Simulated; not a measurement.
# ZnP2O: results and run times by method

ZnP2O has 4 atoms, and is taken here as neutral and with spin multiplicity 1. A run at the r²SCAN-D4/def2-SVP level (81 basis functions) finished in 4.8 s, on 1 thread of an Intel Xeon at 2.5 GHz (Skylake/Cascade Lake). Every run below took under ten seconds.

Neighbour distances: Zn–P 2.48 Å, Zn–O 2.33 Å, P–P 2.00 Å, P–O 1.68 to 1.81 Å. Single points, computed with an electronic-structure code. Each run used 1 thread of an Intel Xeon at 2.5 GHz (Skylake/Cascade Lake).
- r²SCAN-D4 (def2-SVP, 81 functions; no search from other starts): 4.8 s; energy −2536.63197 hartree
- HF (STO-3G, 41 functions): 5.4 s; energy −2504.79669 hartree

No ratio is drawn from the two times, since the runs differ in settings.

The r²SCAN-D4/def2-SVP run was launched with `dft run input.yaml --threads 1 --pin off --max-ram 2610MiB --events-out events.jsonl --progress --plain --runs-dir runs`.

Times are wall-clock times, each measured once on a host shared with other jobs, which makes it rough. The times of the program are those of a development build of December 2026. Unless noted, its times include a search for a lower state from other starts. Results belong to these settings; their convergence is not shown here.
